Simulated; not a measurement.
# The cost of calculations on HfZrS6

The system is a crystal of composition HfZrS6. A run at the HSE06 level (8 atoms, 4×4×2 k mesh) took 2.8 min, on 4 threads of an Arm Neoverse V1.

Cell: 8 atoms, space group Pm, edges of 5.125, 3.617 and 8.999 Å, angles of 90°, 97.4° and 90°, 20.68 Å³ per atom. Single points with forces, stress and bands on a path, computed with an electronic-structure code. Settings: no spin polarisation. Each one ran with 4 threads of an Arm Neoverse V1.
- PBE (plane waves to 420 eV with PAW; 6×8×4 mesh): 27 s; gap 1.09 eV, pressure 2.0 GPa, largest force 0.232 eV/Å
- r²SCAN (plane waves to 500 eV with PAW; 6×8×4 mesh): 33 s; gap 1.45 eV, pressure 1.0 GPa, largest force 0.068 eV/Å
- HSE06 (plane waves to 420 eV with PAW; 4×4×2 mesh): 2.8 min; gap 1.98 eV, pressure 0.2 GPa, largest force 0.321 eV/Å
- PBE0 (plane waves to 420 eV with PAW; 4×4×2 mesh): 2.9 min; gap 2.69 eV, pressure 0.2 GPa, largest force 0.341 eV/Å

No ratio to PBE is drawn for r²SCAN, HSE06 or PBE0, since the runs differ in settings.

Starting cell: 8 atoms, space group Pm, edges of 5.156, 3.626 and 9.204 Å, angles of 90°, 96.8° and 90°, 21.35 Å³ per atom. Relaxations of cell and atoms, run with an electronic-structure code. Settings: no spin polarisation.
- PBE-D3(BJ) (plane waves to 420 eV with PAW; 4×6×4 mesh): 54 s on 4 threads of an Arm Neoverse V1; relaxed volume 20.15 Å³/atom, gap 1.03 eV
- r²SCAN (plane waves to 500 eV with PAW; 6×6×4 mesh): 2.3 min on 2 threads of an Intel Xeon Platinum 8488C (Sapphire Rapids); relaxed volume 21.45 Å³/atom, gap 1.46 eV

No cost ratio is given, since the runs differ in hardware and settings.

The HSE06 run was launched with `dft run input.yaml --threads 4 --pin off --max-ram 5529MiB --backend cpu --events-out ev --progress --plain --runs-dir out`.

Times are wall-clock times, each measured once on a shared host, where other jobs can slow it. The times of the program are those of a development build of December 2026. Gaps are read on the k mesh, which can miss the band edges. The results hold for the settings shown, and need not be converged.
